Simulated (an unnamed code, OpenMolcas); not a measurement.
# Timings for GaSiH4O: PBE, CCSD(T) and more

GaSiH4O (SMILES [SiH3][O][GaH]) has 7 atoms, and is taken here as neutral and with spin multiplicity 2. A run at the CCSD(T)/cc-pVDZ level (79 basis functions) took 46 s in the unnamed code, on 1 thread of an Arm Neoverse V1.

Neighbour distances: Ga–O 1.79 Å, Si–O 1.63 Å, Ga–H 1.60 Å, Si–H 1.49 Å. Single points, run with the unnamed code. Settings: cc-pVDZ (79 functions); unrestricted. Each one ran with 1 thread of an Arm Neoverse V1.

| Method | Energy (hartree) | Correlation energy (hartree) | Wall time | Notes |
| --- | --- | --- | --- | --- |
| PBE | −2291.41406 | – | 11 s |  |
| SVWN5 | −2287.19494 | – | 6.6 s |  |
| r²SCAN | −2291.87166 | – | 28 s |  |
| HF | −2289.37034 | – | 4.5 s |  |
| B3LYP | −2292.02337 | – | 15 s |  |
| PBE0 | −2291.48792 | – | 15 s |  |
| ωB97M-V | −2291.79100 | – | 1.9 min |  |
| PBE-QIDH | −2290.97828 | – | 16 s | 15 frozen orbitals |
| MP2 | −2289.72410 | −0.35376 | 4.8 s | 15 frozen orbitals |
| RPA@PBE | −2289.95220 | −0.63385 | 16 s | 15 frozen orbitals |
| CCSD(T) | −2289.76897 | −0.39863 | 46 s | 15 frozen orbitals |

No ratio to PBE is drawn for the higher levels, because of different settings or searches for a lower state. MP2 gives 89 % of the correlation energy of CCSD(T).

The geometry is the same as above. Single points, run with OpenMolcas 26.06. Settings: cc-pVDZ (79 functions). Each run used 1 thread of an Intel Xeon 6975P-C (Granite Rapids).

| Method | Energy (hartree) | Dipole (D) | Notes |
| --- | --- | --- | --- |
| PBE | −2291.41406 | 1.09 | unrestricted; also forces |
| r²SCAN | −2291.87160 | 1.26 | unrestricted |
| HF | −2289.37034 | 1.71 | unrestricted; also forces |
| B3LYP | −2292.02337 | 1.27 | unrestricted; also forces |
| CCSD(T) | −2289.76894 | – | 15 frozen orbitals; restricted open-shell |

With matching settings and hardware, B3LYP took about as long as PBE. No ratio to PBE is drawn for r²SCAN or CCSD(T), since the runs differ in settings.

The CCSD(T) (unnamed code) run was launched with `dft run input.yaml --threads 1 --pin off --max-ram 3480MiB --events-out events.jsonl --progress --plain --runs-dir runs`.

Each time is the wall time of a single run on a shared host, where other jobs can slow it. The times of the unnamed code are those of a development build of December 2026. Unless noted, its times include a search for a lower state from other starts. The results hold for the settings shown, and need not be converged.
